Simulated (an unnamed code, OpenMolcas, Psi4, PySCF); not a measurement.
# Timings for BeF2: PBE, CCSD(T) and more

BeF2 (SMILES [F][Be][F]) has 3 atoms, and is taken here as neutral and with spin multiplicity 1.

Neighbour distances: Be–F 1.37 Å. Single points, computed with the unnamed code. Settings: STO-3G (15 functions). Hardware for each run: 1 thread of an Arm Neoverse V1.

| Method | Energy (hartree) | Correlation energy (hartree) | Wall time | Notes |
| --- | --- | --- | --- | --- |
| PBE | −211.26978 | – | 0.62 s |  |
| SVWN5 | −209.98856 | – | 0.44 s |  |
| r²SCAN | −211.42822 | – | 1.8 s |  |
| HF | −210.64178 | – | 0.06 s |  |
| B3LYP | −211.48084 | – | 0.68 s |  |
| HSE06 | −211.29099 | – | 0.86 s |  |
| PBE0 | −211.29876 | – | 0.64 s |  |
| B2PLYP | −211.24832 | – | 0.97 s | 2 frozen orbitals |
| MP2 | −210.72439 | −0.08261 | 0.08 s | 2 frozen orbitals |
| RPA@PBE | −210.79618 | −0.18730 | 0.89 s | 2 frozen orbitals |
| CCSD(T) | −210.74263 | −0.10085 | 0.18 s | 2 frozen orbitals |
| CCSDT | −210.74233 | −0.10055 | 0.42 s | 2 frozen orbitals |
| CCSDT(Q) | −210.74337 | −0.10159 | 0.66 s | 2 frozen orbitals |
| CCSDTQ | −210.74291 | −0.10113 | 14 s | 2 frozen orbitals |
| full CI | −210.74259 | – | 1.2 s | 2 frozen orbitals |

No ratio to PBE is drawn for the higher levels, because of different settings or a very short run. CCSDTQ lies 0.28 millihartree below CCSD(T).

The geometry is the same as above. Single points, run with Psi4 1.11.

| Method | Basis | Energy (hartree) | Correlation energy (hartree) | HOMO–LUMO gap (eV) | Dipole (D) | Hardware | Notes |
| --- | --- | --- | --- | --- | --- | --- | --- |
| HSE06 | def2-TZVPPD (102 functions) | −214.48788 | – | 10.38 | 0.03 | 1 thread, Intel Xeon Platinum 8259CL (Cascade Lake) |  |
| DSD-PBEP86 | def2-TZVPPD (102 functions) | −214.40832 | – | – | – | 1 thread, Intel Xeon Platinum 8259CL (Cascade Lake) | 2 frozen orbitals; density fitting for correlation |
| MP2 | def2-TZVPPD (102 functions) | −214.48620 | −0.54958 | – | – | 1 thread, AMD EPYC 7R43 (Zen 3) | -1 frozen orbital; sfX2C; density fitting; density fitting for correlation; also forces |
| MP3 | def2-TZVPPD (102 functions) | −214.34435 | −0.57373 | – | – | 1 thread, Intel Xeon Platinum 8259CL (Cascade Lake) | 2 frozen orbitals |
| CCSD(T) | 6-31+G* (54 functions) | −214.09266 | −0.40224 | – | – | 1 thread, Intel Xeon 6975P-C (Granite Rapids) | 2 frozen orbitals |

No ratio to HSE06/def2-TZVPPD is drawn for the higher levels, since the runs differ in hardware or settings.

The geometry is the same as above. Single points, computed with PySCF 2.14.0. Settings: STO-3G (15 functions). Each one ran with 1 thread of an Arm Neoverse V1.

| Method | Energy (hartree) | Correlation energy (hartree) | HOMO–LUMO gap (eV) | Notes |
| --- | --- | --- | --- | --- |
| PBE | −211.26978 | – | 8.24 |  |
| r²SCAN | −211.42820 | – | 9.04 |  |
| B3LYP | −211.48084 | – | 10.71 |  |
| B2PLYP | −211.24832 | – | – | 2 frozen orbitals |
| MP2 | −210.72439 | −0.08261 | – | 2 frozen orbitals |
| CISD | −210.72873 | −0.08695 | – | 2 frozen orbitals |
| CCSD(T) | −210.74263 | −0.10085 | – | 2 frozen orbitals |
| CCSDTQ | −210.74291 | −0.10113 | – | 2 frozen orbitals |

No ratio to PBE is drawn for the higher levels, because of a very short run. CCSDTQ lies 0.28 millihartree below CCSD(T).

The geometry is the same as above. Single points, computed with OpenMolcas 26.06. Settings: STO-3G (15 functions). Hardware for each run: 1 thread of an Intel Xeon 6975P-C (Granite Rapids).

| Method | Energy (hartree) | Correlation energy (hartree) | HOMO–LUMO gap (eV) | Dipole (D) | Notes |
| --- | --- | --- | --- | --- | --- |
| PBE | −211.26978 | – | 8.24 | 0.01 |  |
| r²SCAN | −211.42819 | – | 9.04 | 0.01 |  |
| HF | −210.64178 | – | 20.79 | 0.02 |  |
| PBE0 | −211.29876 | – | 11.36 | 0.01 |  |
| B2PLYP | −211.24832 | – | – | – | 2 frozen orbitals |
| MP2 | −210.72439 | −0.08261 | – | – | 2 frozen orbitals |
| CISD | −210.72873 | −0.08695 | – | – | 2 frozen orbitals |

No ratio to PBE is drawn for the higher levels, because of a very short run.

The CCSD(T)/6-31+G* run was launched with `psi4 bef2.inp bef2.out -n 1`.

Times are wall-clock times, each measured once on a shared host, where other jobs can slow it. The unnamed code was a development build of December 2026, and later builds may differ in speed. Unless noted, its times include a search for a lower state from other starts. Results belong to these settings; their convergence is not shown here.
